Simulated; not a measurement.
# BGePH2 at 2 levels of theory: results, times and hardware

BGePH2 (SMILES B=[P]#[GeH]) has 5 atoms, and is taken here as neutral and with spin multiplicity 1. A run at the r²SCAN-D4/def2-SVP level (74 basis functions) needed 1.1 s, on 2 threads of an Arm Neoverse V1. Every run below took under ten seconds.

Neighbour distances: Ge–P 2.31 Å, B–P 1.69 Å, Ge–H 1.64 Å, B–H 1.15 Å. Single points, run with an electronic-structure code. Each one ran with 2 threads of an Arm Neoverse V1.

| Method | Basis | Energy (hartree) | Wall time | Notes |
| --- | --- | --- | --- | --- |
| r²SCAN-D4 | def2-SVP (74 functions) | −2443.90028 | 1.1 s | no search from other starts |
| HF | STO-3G (34 functions) | −2414.07223 | 0.14 s |  |

No ratio is drawn from the two times, since the runs differ in settings.

The r²SCAN-D4/def2-SVP run was launched with `dft run input.yaml --threads 2 --pin off --max-ram 4350MiB --events-out events.jsonl --progress --plain --runs-dir runs`.

Times are wall-clock times, each measured once on a host shared with other jobs, which makes it rough. The program was a development build of December 2026, and later builds may differ in speed. Unless noted, its times include a search for a lower state from other starts. Results belong to these settings; their convergence is not shown here.
